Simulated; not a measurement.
# Timings for CH4AlBN: PBE, CCSD(T) and more

CH4AlBN has 8 atoms, and is taken here with a charge of +1 and with spin multiplicity 1. A run at the CCSD(T)/def2-TZVPP level (191 basis functions) took 30 s, on 2 threads of an Arm Neoverse V2. Every run below took under a minute.

Neighbour distances include: Al–C 1.88 Å, Al–B 2.13 Å, C–N 1.15 Å, B–H 1.19 Å. No bond of normal length joins CH2AlBN and H2, which come within 2.11 Å. Single points, computed with an electronic-structure code. Settings: def2-TZVPP (191 functions). Each run used 2 threads of an Arm Neoverse V2.

| Method | Energy (hartree) | Correlation energy (hartree) | HOMO–LUMO gap (eV) | Wall time | Notes |
| --- | --- | --- | --- | --- | --- |
| PBE-D4 | −361.91099 | – | – | 1.6 s |  |
| r²SCAN-D4 | −362.10379 | – | – | 3.3 s |  |
| B3LYP-D4 | −362.24995 | – | – | 2.3 s |  |
| PBE0-D4 | −361.94018 | – | 5.77 | 1.8 s |  |
| ωB97M-V | −362.14209 | – | – | 7.0 s |  |
| CCSD(T) | −361.51503 | −0.56022 | – | 30 s | 8 frozen orbitals |

With matching settings and hardware, r²SCAN-D4 took about 2.1 times as long as PBE-D4, ωB97M-V about 4.5 times and CCSD(T) about 19 times.

The CCSD(T) run was launched with `dft run in.yaml --threads 2 --pin off --events-out ev --progress --plain --max-ram 4352MiB`.

Times are wall-clock times, each measured once on a host shared with other jobs, which makes it rough. The times of the program are those of a development build of December 2026. Unless noted, its times include a search for a lower state from other starts. The results hold for the settings shown, and need not be converged.
